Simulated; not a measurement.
MoS2: results and run times by method

MoS2 has 3 atoms, and is taken here with a charge of −1 and with spin multiplicity 2. A run at the RPA@PBE/def2-TZVPD level (132 basis functions) finished in 3.1 s, on 4 threads of an AMD EPYC 9B14, building on an earlier run. Every run below took under a minute.

Neighbour distances: Mo–S 2.16 Å. Single points, run with an electronic-structure code. Settings: unrestricted; no search from other starts. Each run used 4 threads of an AMD EPYC 9B14.

Method     Basis                       Energy (hartree)  Correlation energy (hartree)  Wall time  Notes
LDA        def2-TZVPD (132 functions)  −861.86901        –                             1.3 s      core potential; started from an earlier run
PBE-D4     def2-TZVPD (132 functions)  −864.42176        –                             2.5 s      core potential; started from an earlier run
B97M-V     def2-TZVPD (132 functions)  −864.51805        –                             11 s       core potential; started from an earlier run
r²SCAN-D4  def2-TZVPD (132 functions)  −864.71194        –                             6.0 s      core potential; started from an earlier run
HF         STO-3G (45 functions)       −4722.16957       –                             0.45 s
HSE06-D4   def2-TZVPD (132 functions)  −864.41613        –                             3.7 s      core potential; started from an earlier run
PBE0-D4    def2-TZVPD (132 functions)  −864.43107        –                             3.6 s      core potential; started from an earlier run
MP2        def2-TZVPD (132 functions)  −863.45145        −0.74613                      1.4 s      10 frozen orbitals; core potential; started from an earlier run
RPA@PBE    def2-TZVPD (132 functions)  −863.78335        −1.14402                      3.1 s      10 frozen orbitals; core potential; started from an earlier run

No ratio to PBE-D4/def2-TZVPD is drawn for the higher levels, because of a start from an earlier run. The highest filled level lies above zero in at least one run, where the extra charge is then held only by the finite basis. ⟨S²⟩ of the unrestricted determinant reaches 1.78, against 0.75 for a pure spin state.

The RPA@PBE/def2-TZVPD run was launched with:
    dft run in.yaml --threads 4 --pin off --events-out ev --progress --plain --max-ram 3916MiB

Each time is the wall time of a single run on a shared host, where other jobs can slow it. The program was a development build of December 2026, and later builds may differ in speed. Results belong to these settings; their convergence is not shown here.
